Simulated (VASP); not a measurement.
What PBE and HSE06 cost for ScSi15O32

The system is a supercell of composition ScSi15O32. A run at the HSE06 level (48 atoms, 1×1×1 k mesh) needed 70 min in VASP, on one NVIDIA H100 GPU and 4 MPI ranks on an AMD EPYC 7R13 (Zen 3).

Cell: 48 atoms, edges of 10.098 Å, angles of 119.6°, 119.6° and 90.7°, 15.27 Å³ per atom. Single points with forces, stress and populations, computed with VASP 6.6.1. Settings: a 1×1×1 k mesh; spin-polarised; total moment held.

Method  Basis                       Pressure (GPa)  Largest force (eV/Å)  Net moment (μB)  Wall time  Hardware                                              Notes
PBE     PAW (O, Sc_sv, Si), 520 eV  0.7             0.065                 1.00             3.0 min    1 × NVIDIA H100 + 1 MPI rank, AMD EPYC 7R13 (Zen 3)
r²SCAN  PAW (O, Sc_sv, Si), 580 eV  −3.6            0.400                 1.00             35 min     1 MPI rank, Intel Xeon
HSE06   PAW (O, Sc_sv, Si), 520 eV  −3.9            0.629                 1.00             70 min     1 × NVIDIA H100 + 4 MPI ranks, AMD EPYC 7R13 (Zen 3)  PRECFOCK = Fast; also field gradients

No ratio to PBE is drawn for r²SCAN or HSE06, since the runs differ in hardware and settings. The times of r²SCAN and HSE06 include a first step with PBE, which took 10 min and 6.3 min. A busy host probably lengthened the runs of PBE and HSE06.

Each step of the HSE06 run was launched with:
    mpirun -np 4 vasp_std > vasp.out

Times are wall-clock times, each measured once on a host shared with other jobs, which makes it rough. Other jobs may have used the GPU too. The 1×1×1 mesh is coarse, and a denser one would cost more. The results hold for the settings shown, and need not be converged.
